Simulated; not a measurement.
# The cost of calculations on BSiSbH4

BSiSbH4 (SMILES B[SiH]=[SbH]) has 7 atoms, and is taken here as neutral and with spin multiplicity 1. A run at the CCSD(T)/def2-TZVP level (142 basis functions) took 38 s, on 1 thread of an Arm Neoverse V2. Every run below took under a minute.

Neighbour distances include: Si–Sb 2.44 Å, B–Si 1.90 Å, Sb–H 1.71 Å, Si–H 1.47 Å. Single points, computed with an electronic-structure code. Each run used 1 thread of an Arm Neoverse V2.
- r²SCAN-D4 (def2-SVP, 78 functions; no search from other starts; core potential): 1.6 s; energy −556.86857 hartree
- HF (STO-3G, 45 functions): 0.44 s; energy −6563.58783 hartree

No ratio is drawn from the two times, since the runs differ in settings.

Another geometry was used too. Neighbour distances include: Si–Sb 2.40 Å, B–Si 1.97 Å, Sb–H 1.72 Å, Si–H 1.49 Å. Single point, computed with an electronic-structure code. Settings: def2-TZVP (142 functions); core potential. CCSD(T) (10 frozen orbitals) took 38 s on 1 thread of an Arm Neoverse V2. Result: energy −555.76765 hartree, correlation energy −0.60683 hartree.

The CCSD(T)/def2-TZVP run was launched with `dft run input.yaml --threads 1 --pin off --max-ram 2610MiB --events-out events.jsonl --progress --plain --runs-dir runs`.

Times are wall-clock times, each measured once on a shared host, where other jobs can slow it. The times of the program are those of a development build of December 2026. Unless noted, its times include a search for a lower state from other starts. Results belong to these settings; their convergence is not shown here.
